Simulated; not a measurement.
NaBF4 at 2 levels of theory: results, times and hardware

The system is a crystal of composition NaBF4. A relaxation of cell and atoms at the r²SCAN+rVV10 level (6 atoms, 6×6×6 k mesh) needed 30 s, on 2 threads of an Arm Neoverse V2. Every run below took under five minutes.

Starting cell: 6 atoms, space group F-43m, edges of 4.979 Å, angles of 60°, 14.55 Å³ per atom. Relaxation of cell and atoms, run with an electronic-structure code. Settings: plane waves to 500 eV with PAW; a 6×6×6 k mesh; no spin polarisation. r²SCAN+rVV10 took 30 s on 2 threads of an Arm Neoverse V2. Result: relaxed volume 13.86 Å³/atom, gap 6.95 eV.

Starting cell: 6 atoms, space group P1, edges of 5.033, 5.048 and 4.944 Å, angles of 59.5°, 60.2° and 59.3°, 14.69 Å³ per atom. Relaxation of cell and atoms, computed with an electronic-structure code. Settings: plane waves to 420 eV with PAW; a 4×4×4 k mesh; no spin polarisation. PBEsol took 67 s on 2 threads of an Arm Neoverse V2. Result: relaxed volume 12.02 Å³/atom, gap 7.78 eV.

The r²SCAN+rVV10 run was launched with:
    dft run input.yaml --threads 2 --pin off --max-ram 2211MiB --backend cpu --events-out ev --progress --plain --runs-dir out

Times are wall-clock times, each measured once on a host shared with other jobs, which makes it rough. The program was a development build of December 2026, and later builds may differ in speed. Gaps are read on the k mesh, which can miss the band edges. The results hold for the settings shown, and need not be converged.
